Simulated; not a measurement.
# The cost of calculations on GaSiNH5Br

GaSiNH5Br (SMILES [GaH2][NH][SiH2]Br) has 9 atoms, and is taken here as neutral and with spin multiplicity 3, which need not be its ground state. A run at the B3LYP-D4/def2-TZVPD level (236 basis functions) finished in 49 s, on 4 threads of an Arm Neoverse V2.

Neighbour distances include: Si–Br 2.29 Å, Ga–N 1.85 Å, Si–N 1.62 Å, Ga–H 1.56 to 1.59 Å. The geometry need not be a minimum. Single point with forces, run with an electronic-structure code. Settings: def2-TZVPD (236 functions); unrestricted. B3LYP-D4 took 49 s on 4 threads of an Arm Neoverse V2. Result: energy −4846.29728 hartree, dipole 2.92 D.

Another geometry was used too. Neighbour distances include: Si–Br 2.19 Å, Ga–N 1.80 Å, Si–N 1.55 Å, Ga–H 1.62 to 1.69 Å. The geometry need not be a minimum. Single point with forces, computed with an electronic-structure code. Settings: 6-31G (86 functions); unrestricted. ωB97X took 69 s on 4 threads of an Arm Neoverse V2. Result: energy −4845.30685 hartree, dipole 2.57 D.

The B3LYP-D4/def2-TZVPD run was launched with `dft run in.yaml --threads 4 --pin off --events-out ev --progress --plain --max-ram 10444MiB`.

Times are wall-clock times, each measured once on a shared host, where other jobs can slow it. The program was a development build of December 2026, and later builds may differ in speed. Unless noted, its times include a search for a lower state from other starts. Results belong to these settings; their convergence is not shown here.
